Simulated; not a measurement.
CH6LiOSi: results and run times by method

CH6LiOSi has 10 atoms, and is taken here with a charge of +1 and with spin multiplicity 1. A run at the CCSD(T)/def2-TZVPP level (207 basis functions) needed 64 s, on 2 threads of an Arm Neoverse V2. Every run below took under five minutes.

Neighbour distances include: Si–C 1.72 Å, Li–O 1.86 Å, Li–C 2.16 Å, Si–H 1.47 Å. Single points, computed with an electronic-structure code. Settings: def2-TZVPP (207 functions). Each run used 2 threads of an Arm Neoverse V2.

Method     Energy (hartree)  Correlation energy (hartree)  HOMO–LUMO gap (eV)  Wall time  Notes
PBE-D4     −413.49135        –                             –                   2.0 s
r²SCAN-D4  −413.70719        –                             –                   3.9 s
B3LYP-D4   −413.84964        –                             –                   2.7 s
PBE0-D4    −413.53152        –                             5.81                2.8 s
ωB97M-V    −413.71887        –                             –                   9.5 s
CCSD(T)    −413.12738        −0.64516                      –                   64 s       7 frozen orbitals

With matching settings and hardware, r²SCAN-D4 took about 2.0 times as long as PBE-D4, ωB97M-V about 4.9 times and CCSD(T) about 33 times.

The CCSD(T) run was launched with:
    dft run in.yaml --threads 2 --pin off --events-out ev --progress --plain --max-ram 4352MiB

Each time is the wall time of a single run on a host shared with other jobs, which makes it rough. The times of the program are those of a development build of December 2026. Unless noted, its times include a search for a lower state from other starts. Results belong to these settings; their convergence is not shown here.
